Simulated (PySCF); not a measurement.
# What B97-2 and PBE0 cost for C2HF3OS

C2HF3OS (SMILES FC(F)(F)S.[C-]#[O+]) has 8 atoms, and is taken here as neutral and with spin multiplicity 1. An NMR calculation at the PBE0/pcSseg-1 level (131 basis functions) took 9.6 s in PySCF, on 1 thread of an AMD EPYC 9R45 (Zen 5). Every run below took under ten seconds.

Neighbour distances: C–S 1.78 Å, C–F 1.32 to 1.34 Å, C–O 1.12 Å, S–H 1.33 Å. No bond of normal length joins CHF3S and CO, which come within 2.19 Å. TDDFT calculation with polarisability, run with PySCF 2.14.0 (with in-house routines). Settings: 6-31G* (104 functions); density fitting; continuum solvent, chloroform. B97-2 (6 singlets and 2 triplets) took 7.0 s on 1 thread of an AMD EPYC 9R45 (Zen 5). Result: lowest singlet excitation 5.96 eV, HOMO–LUMO gap 6.90 eV.

The geometry is the same as above. NMR calculation with field gradients, run with PySCF 2.14.0 (with in-house routines). Settings: pcSseg-1 (131 functions); density fitting. PBE0 took 9.6 s on 1 thread of an AMD EPYC 9R45 (Zen 5). Result: mean C shielding 18.8 ppm, mean H shielding 26.73 ppm, HOMO–LUMO gap 6.82 eV.

Each time is the wall time of a single run on a shared host, where other jobs can slow it. Results belong to these settings; their convergence is not shown here.
